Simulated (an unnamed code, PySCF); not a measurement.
How long does PBE0 take for C4H13BO?

C4H13BO (SMILES [BH3-][O+](C)CCC) has 19 atoms, and is taken here as neutral and with spin multiplicity 1. An NMR calculation at the PBE0/pcSseg-1 level (167 basis functions) needed 20 s in PySCF, on 1 thread of an AMD EPYC 7B13 (Zen 3).

Neighbour distances include: C–O 1.41 to 1.42 Å, B–O 1.66 Å, C–C 1.52 to 1.53 Å, C–H 1.09 to 1.10 Å. NMR calculations, run with PySCF 2.14.0 (with in-house routines). Settings: pcSseg-1 (167 functions); density fitting. Each run used 1 thread of an AMD EPYC 7B13 (Zen 3).

Method  Mean C shielding (ppm)  Mean H shielding (ppm)  HOMO–LUMO gap (eV)  Wall time  Notes
OLYP    137.0                   29.12                   6.52                29 s
PBE0    141.3                   29.12                   9.39                20 s       continuum solvent, benzene; also field gradients

No cost ratio is given, since the runs differ in settings.

Another geometry was used too. Neighbour distances include: C–O 1.41 to 1.42 Å, B–O 1.65 Å, C–C 1.52 to 1.53 Å, C–H 1.09 to 1.10 Å. Single point, computed with the unnamed code. Settings: def2-SVP (149 functions); no search from other starts; r²SCAN-D4 on 2 threads of an Arm Neoverse V1. Result: energy −259.92948 hartree, HOMO–LUMO gap 7.52 eV.

The r²SCAN-D4/def2-SVP run was launched with:
    dft run input.yaml --threads 2 --pin off --max-ram 6090MiB --events-out events.jsonl --progress --plain --runs-dir runs

Each time is the wall time of a single run on a shared host, where other jobs can slow it. Results belong to these settings; their convergence is not shown here.
